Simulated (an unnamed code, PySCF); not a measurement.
Timings for C3H5BF2Se: r²SCAN, CCSD(T) and more

C3H5BF2Se (SMILES C=C([Se]C)B(F)F) has 12 atoms, and is taken here as neutral and with spin multiplicity 1. A run at the CCSD(T)/def2-SVP level (141 basis functions) needed 19 s in the unnamed code, on 4 threads of an Intel Xeon Platinum 8375C (Ice Lake).

Neighbour distances include: C–Se 1.92 to 1.96 Å, B–F 1.33 to 1.34 Å, C–C 1.36 Å, B–C 1.56 Å. Single points, run with the unnamed code. Each one ran with 4 threads of an Intel Xeon Platinum 8375C (Ice Lake).

Method   Basis                       Energy (hartree)  Correlation energy (hartree)  Wall time  Notes
MP2      def2-TZVPP (304 functions)  −2741.52832       −1.35606                      6.3 s      15 frozen orbitals
CCSD(T)  def2-SVP (141 functions)    −2740.62630       −1.16047                      19 s       15 frozen orbitals

No cost ratio is given, since the runs differ in settings.

Another geometry was used too. Neighbour distances include: C–Se 1.93 to 1.96 Å, B–F 1.32 Å, C–C 1.34 Å, B–C 1.55 Å. TDDFT calculation with polarisability, computed with PySCF 2.14.0 (with in-house routines). Settings: def2-SVPD (207 functions); density fitting; PBE0 (6 singlets and 2 triplets). Result: lowest singlet excitation 3.70 eV, HOMO–LUMO gap 4.59 eV.

Neighbour distances include: C–Se 1.93 to 1.96 Å, B–F 1.32 Å, C–C 1.34 Å, B–C 1.55 Å. Single point, computed with the unnamed code. Settings: def2-SVP (141 functions); no search from other starts. r²SCAN-D4 took 1.2 s on 4 threads of an Intel Xeon Platinum 8375C (Ice Lake). Result: energy −2742.79343 hartree.

The CCSD(T)/def2-SVP run was launched with:
    dft run input.yaml --threads 4 --pin off --max-ram 7830MiB --events-out events.jsonl --progress --plain --runs-dir runs

Times are wall-clock times, each measured once on a shared host, where other jobs can slow it. The times of the unnamed code are those of a development build of December 2026. Unless noted, its times include a search for a lower state from other starts. Results belong to these settings; their convergence is not shown here.
